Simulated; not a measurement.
How long does PBE0 take for CH3CuNP?

CH3CuNP has 7 atoms, and is taken here with a charge of +1 and with spin multiplicity 2. A run at the PBE0-D4/def2-TZVP level (162 basis functions) took 13 s, on 4 threads of an Arm Neoverse V1, building on an earlier run. Every run below took under a minute.

Neighbour distances: Cu–P 2.19 Å, Cu–C 1.86 Å, C–N 1.18 Å, P–H 1.43 Å. Single points, computed with an electronic-structure code. Settings: def2-TZVP (162 functions); unrestricted; no search from other starts; started from an earlier run. Each one ran with 4 threads of an Arm Neoverse V1.

Method     Energy (hartree)  Wall time
PBE-D4     −2075.73929       3.9 s
r²SCAN-D4  −2076.15664       19 s
PBE0-D4    −2075.75119       13 s

No ratio to PBE-D4 is drawn for r²SCAN-D4 or PBE0-D4, because of a start from an earlier run.

The PBE0-D4 run was launched with:
    dft run in.yaml --threads 4 --pin off --events-out ev --progress --plain --max-ram 3916MiB

Times are wall-clock times, each measured once on a host shared with other jobs, which makes it rough. The program was a development build of December 2026, and later builds may differ in speed. The results hold for the settings shown, and need not be converged.
